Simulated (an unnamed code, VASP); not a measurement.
# ZrTiS4: results and run times by method

The system is a crystal of composition ZrTiS4. A relaxation of cell and atoms at the r²SCAN+rVV10 level (6 atoms, 4×4×6 k mesh) needed 44 min in VASP, with 1 MPI rank on an AMD EPYC (Zen 5).

Starting cell: 6 atoms, space group Cmmm, edges of 5.956, 5.956 and 3.522 Å, angles of 90°, 90° and 89.6°, 20.82 Å³ per atom. Relaxation of cell and atoms, run with VASP 6.6.1. Settings: plane waves to 550 eV with PAW (S, Ti_sv, Zr_sv); a 4×4×6 k mesh; no spin polarisation. r²SCAN+rVV10 took 44 min with 1 MPI rank on an AMD EPYC (Zen 5). Result: relaxed volume 21.30 Å³/atom, gap 0.28 eV.

The time of r²SCAN+rVV10 includes a first relaxation with PBE, which took 10 min.

Starting cell: 6 atoms, space group P1, edges of 5.982, 5.929 and 3.522 Å, angles of 89.9°, 89.7° and 89.5°, 20.82 Å³ per atom. Relaxation of cell and atoms, run with the unnamed code. Settings: plane waves to 420 eV with PAW; a 4×4×6 k mesh; no spin polarisation. PBEsol result: relaxed volume 19.98 Å³/atom, gap 0.10 eV.

Each step of the r²SCAN+rVV10 run was launched with `mpirun -np 1 vasp_std > vasp.out`.

Times are wall-clock times, each measured once on a host shared with other jobs, which makes it rough. Gaps are read on the k mesh, which can miss the band edges. Results belong to these settings; their convergence is not shown here.
